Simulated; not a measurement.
# Timings for CH5FN2: r²SCAN, CCSD(T) and more

CH5FN2 (SMILES NC(N)F) has 9 atoms, and is taken here as neutral and with spin multiplicity 1. A run at the CCSD(T)/def2-TZVP level (154 basis functions) took 31 s, on 2 threads of an Arm Neoverse V1.

Neighbour distances: C–F 1.38 Å, C–N 1.44 Å, N–H 1.02 Å, C–H 1.11 Å. Single points, run with an electronic-structure code. Each one ran with 2 threads of an Arm Neoverse V1.
- PBE0 (def2-TZVPD, 196 functions; also forces): 3.9 s; energy −250.29819 hartree, HOMO–LUMO gap 7.13 eV, dipole 3.51 D
- CCSD(T) (def2-TZVP, 154 functions; 4 frozen orbitals): 31 s; energy −250.10293 hartree, correlation energy −0.88884 hartree

No ratio is drawn from the two times, since the runs differ in settings.

Another geometry was used too. Neighbour distances: C–F 1.37 Å, C–N 1.44 Å, N–H 1.01 Å, C–H 1.10 Å. Single point, computed with an electronic-structure code. Settings: def2-SVP (81 functions); no search from other starts. r²SCAN-D4 took 1.2 s on 2 threads of an Arm Neoverse V1. Result: energy −250.13380 hartree.

The CCSD(T)/def2-TZVP run was launched with `dft run input.yaml --threads 2 --pin off --max-ram 4350MiB --events-out events.jsonl --progress --plain --runs-dir runs`.

Times are wall-clock times, each measured once on a shared host, where other jobs can slow it. The program was a development build of December 2026, and later builds may differ in speed. Unless noted, its times include a search for a lower state from other starts. The results hold for the settings shown, and need not be converged.
